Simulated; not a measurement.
# What PBEsol and r²SCAN cost for RuTe2

The system is a crystal of composition RuTe2. A relaxation of cell and atoms at the r²SCAN+rVV10 level (3 atoms, 10×10×10 k mesh) needed 65 s, on 2 threads of an Arm Neoverse V2. Every run below took under five minutes.

Starting cell: 3 atoms, space group I4/mmm, edges of 6.910 Å, angles of 153.3°, 153.3° and 38.2°, 22.23 Å³ per atom. Relaxation of cell and atoms, run with an electronic-structure code. Settings: plane waves to 500 eV with PAW; a 10×10×10 k mesh; no spin polarisation. r²SCAN+rVV10 took 65 s on 2 threads of an Arm Neoverse V2. Result: relaxed volume 23.19 Å³/atom, no gap.

Starting cell: 3 atoms, space group I4/mmm, edges of 5.421 Å, angles of 138.5°, 138.5° and 60.2°, 23.11 Å³ per atom. Relaxation of cell and atoms, run with an electronic-structure code. Settings: plane waves to 420 eV with PAW; an 8×8×8 k mesh; no spin polarisation. PBEsol took 60 s on 2 threads of an Arm Neoverse V2. Result: relaxed volume 22.23 Å³/atom, no gap.

The r²SCAN+rVV10 run was launched with `dft run input.yaml --threads 2 --pin off --max-ram 2211MiB --backend cpu --events-out ev --progress --plain --runs-dir out`.

Times are wall-clock times, each measured once on a shared host, where other jobs can slow it. The times of the program are those of a development build of December 2026. Results belong to these settings; their convergence is not shown here.
